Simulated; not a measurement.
How long does r²SCAN take for BSiSbH4?

BSiSbH4 (SMILES [BH3-][Si+]=[SbH]) has 7 atoms, and is taken here as neutral and with spin multiplicity 1. A run at the r²SCAN-D4/def2-SVP level (78 basis functions) needed 1.9 s, on 1 thread of an Arm Neoverse V2.

Neighbour distances: Si–Sb 2.44 Å, B–Si 1.98 Å, Sb–H 1.72 Å, B–H 1.20 Å. Single points, run with an electronic-structure code. Each run used 1 thread of an Arm Neoverse V2.

Method     Basis                    Energy (hartree)  Wall time  Notes
r²SCAN-D4  def2-SVP (78 functions)  −556.85085        1.9 s      no search from other starts; core potential
HF         STO-3G (45 functions)    −6563.55816       0.36 s

No cost ratio is given, since the runs differ in settings.

The r²SCAN-D4/def2-SVP run was launched with:
    dft run input.yaml --threads 1 --pin off --max-ram 2610MiB --events-out events.jsonl --progress --plain --runs-dir runs

Each time is the wall time of a single run on a host shared with other jobs, which makes it rough. The program was a development build of December 2026, and later builds may differ in speed. Unless noted, its times include a search for a lower state from other starts. Results belong to these settings; their convergence is not shown here.
